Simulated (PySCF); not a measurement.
# C4H7O2 at 2 levels of theory: results, times and hardware

C4H7O2 (SMILES C=C(C)C([O-])O) has 13 atoms, and is taken here with a charge of −1 and with spin multiplicity 1. A run at the ωB97X-D3(BJ)/ma-def2-TZVP level (252 basis functions) finished in 14 s in PySCF, on 1 thread of an Arm Neoverse V2. Every run below took under a minute.

Neighbour distances: C–O 1.31 to 1.47 Å, C–C 1.34 to 1.54 Å, O–H 0.97 Å, C–H 1.09 to 1.14 Å. Single points, computed with PySCF 2.14.0 (with in-house routines). Settings: density fitting. Hardware for each run: 1 thread of an Arm Neoverse V2.
- r²SCAN (pcseg-1, 119 functions; continuum solvent, 1,4-dioxane): 3.4 s; energy −306.88803 hartree, HOMO–LUMO gap 3.61 eV
- ωB97X-D3(BJ) (ma-def2-TZVP, 252 functions): 14 s; energy −307.30945 hartree, HOMO–LUMO gap 6.86 eV

No ratio is drawn from the two times, since the runs differ in settings.

Times are wall-clock times, each measured once on a shared host, where other jobs can slow it. Results belong to these settings; their convergence is not shown here.
